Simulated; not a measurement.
Si2H4S at 6 levels of theory: results, times and hardware

Si2H4S (SMILES [SiH2]=[SiH]S) has 7 atoms, and is taken here as neutral and with spin multiplicity 1. A run at the CCSD(T)/def2-TZVPP level (182 basis functions) took 24 s, on 2 threads of an Arm Neoverse V1. Every run below took under a minute.

Neighbour distances: Si–S 2.12 Å, Si–Si 2.18 Å, S–H 1.34 Å, Si–H 1.49 Å. Single points, computed with an electronic-structure code. Settings: def2-TZVPP (182 functions). Each one ran with 2 threads of an Arm Neoverse V1.

Method     Energy (hartree)  Correlation energy (hartree)  HOMO–LUMO gap (eV)  Wall time  Notes
PBE-D4     −979.11392        –                             –                   1.9 s
r²SCAN-D4  −979.49771        –                             –                   4.0 s
B3LYP-D4   −979.65049        –                             –                   2.3 s
PBE0-D4    −979.19776        –                             3.79                2.4 s
ωB97M-V    −979.49831        –                             –                   8.5 s
CCSD(T)    −978.20511        −0.49490                      –                   24 s       15 frozen orbitals

At the same numerical settings on the same kind of machine, r²SCAN-D4 took about 2.1 times as long as PBE-D4, ωB97M-V about 4.6 times and CCSD(T) about 13 times.

The CCSD(T) run was launched with:
    dft run in.yaml --threads 2 --pin off --events-out ev --progress --plain --max-ram 4352MiB

Times are wall-clock times, each measured once on a shared host, where other jobs can slow it. The program was a development build of December 2026, and later builds may differ in speed. Unless noted, its times include a search for a lower state from other starts. Results belong to these settings; their convergence is not shown here.
